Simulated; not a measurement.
C6H18BP at 11 levels of theory: results, times and hardware

C6H18BP (SMILES [BH3-][P+](CC)(CC)CC) has 26 atoms, and is taken here as neutral and with spin multiplicity 1. A run at the CCSD(T)/def2-TZVPP level (511 basis functions) needed 39 s, on one NVIDIA H100 GPU and 4 threads of an AMD EPYC 7R13 (Zen 3). Every run below took under a minute.

Neighbour distances include: C–P 1.82 Å, B–P 1.90 Å, C–C 1.52 Å, C–H 1.09 Å. Single points, computed with an electronic-structure code. Each one ran with one NVIDIA H100 GPU and 4 threads of an AMD EPYC 7R13 (Zen 3).

Method        Basis                        Energy (hartree)  Correlation energy (hartree)  HOMO–LUMO gap (eV)  Dipole (D)  Wall time  Notes
LDA           def2-TZVPP (511 functions)   −601.95623        –                             6.19                –           3.2 s
BLYP-D4       def2-TZVPP (511 functions)   −605.66776        –                             6.22                –           3.7 s
B97M-V        def2-TZVPP (511 functions)   −605.74516        –                             6.72                –           7.0 s
r²SCAN-D4     def2-TZVPP (511 functions)   −605.61776        –                             7.17                5.11        4.8 s      also forces
CAM-B3LYP-D4  def2-TZVPP (511 functions)   −605.66843        –                             10.43               –           6.0 s
HSE06-D4      def2-TZVPP (511 functions)   −605.33658        –                             7.52                –           5.5 s
PBE0-D4       def2-TZVPP (511 functions)   −605.36333        –                             8.29                –           3.0 s
B2PLYP        def2-TZVPP (511 functions)   −605.41018        –                             –                   –           5.5 s      12 frozen orbitals
MP2           def2-QZVPP (1009 functions)  −604.69677        −1.45041                      –                   –           7.5 s      12 frozen orbitals
RPA@PBE       def2-TZVPP (511 functions)   −605.49085        −2.35092                      –                   –           8.0 s      12 frozen orbitals
CCSD(T)       def2-TZVPP (511 functions)   −604.74589        −1.52235                      –                   –           39 s       12 frozen orbitals

No ratio to LDA/def2-TZVPP is drawn for the higher levels, because of different settings or a GPU on a shared host. A busy host probably lengthened the runs of LDA/def2-TZVPP, BLYP-D4/def2-TZVPP and r²SCAN-D4/def2-TZVPP.

The CCSD(T)/def2-TZVPP run was launched with:
    dft run in.yaml --threads 4 --pin off --events-out ev --progress --plain --max-ram 41984MiB --backend cuda --devices 0, --max-vram 37GiB

Each time is the wall time of a single run on a shared host, where other jobs can slow it. Other jobs may have used the GPU too. The program was a development build of December 2026, and later builds may differ in speed. Unless noted, its times include a search for a lower state from other starts. Results belong to these settings; their convergence is not shown here.
